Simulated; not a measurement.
# C4HO: results and run times by method

C4HO (SMILES [CH]=C=C=C=O) has 6 atoms, and is taken here as neutral and with spin multiplicity 2. A run at the PBE0/def2-TZVPD level (196 basis functions) took 6.9 s, on 2 threads of an Arm Neoverse V1. Every run below took under a minute.

Neighbour distances: C–O 1.17 Å, C–C 1.22 to 1.32 Å, C–H 1.05 Å. Single points, run with an electronic-structure code. Settings: unrestricted. Each run used 1 thread of an Arm Neoverse V1.
- r²SCAN-D4 (def2-SVP, 75 functions; no search from other starts): 29 s; energy −227.80111 hartree
- HF (STO-3G, 26 functions): 6.6 s; energy −223.85195 hartree

No ratio is drawn from the two times, since the runs differ in settings. ⟨S²⟩ of the unrestricted determinant reaches 1.62, against 0.75 for a pure spin state.

Another geometry was used too. Neighbour distances: C–O 1.22 Å, C–C 1.24 to 1.35 Å, C–H 1.07 Å. Single point, run with an electronic-structure code. Settings: def2-TZVPD (196 functions); unrestricted. PBE0 took 6.9 s on 2 threads of an Arm Neoverse V1. Result: energy −227.91158 hartree.

The PBE0/def2-TZVPD run was launched with `dft run input.yaml --threads 2 --pin off --max-ram 4350MiB --events-out events.jsonl --progress --plain --runs-dir runs`.

Times are wall-clock times, each measured once on a host shared with other jobs, which makes it rough. The program was a development build of December 2026, and later builds may differ in speed. Unless noted, its times include a search for a lower state from other starts. The results hold for the settings shown, and need not be converged.
